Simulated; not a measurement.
# Mo2Ru3: results and run times by method

The system is a crystal of composition Mo2Ru3. A run at the r²SCAN level (10 atoms, 18×18×2 k mesh) needed 85 s, on 4 threads of an Intel Xeon Platinum 8259CL (Cascade Lake).

Cell: 10 atoms, space group P6_3/mmc, edges of 2.765, 2.765 and 22.014 Å, angles of 90°, 90° and 120°, 14.57 Å³ per atom. Single points with forces and stress, run with an electronic-structure code. Settings: no spin polarisation. Hardware for each run: 4 threads of an Intel Xeon Platinum 8259CL (Cascade Lake).

| Method | Basis | k mesh | Gap (eV) | Pressure (GPa) | Largest force (eV/Å) | Wall time | Notes |
| --- | --- | --- | --- | --- | --- | --- | --- |
| PBE | PAW, 420 eV | 12×12×1 | none | 0.1 | 0.064 | 2.8 s |  |
| r²SCAN | PAW, 500 eV | 18×18×2 | none | −5.0 | 0.046 | 85 s | also bands on a path, DOS, Bader charges, populations and fields on a grid |

No cost ratio is given, since the runs differ in settings.

The r²SCAN run was launched with `dft run input.yaml --threads 4 --pin off --max-ram 8192MiB --backend cpu --events-out ev --progress --plain --runs-dir out`.

Each time is the wall time of a single run on a host shared with other jobs, which makes it rough. The program was a development build of December 2026, and later builds may differ in speed. Results belong to these settings; their convergence is not shown here.
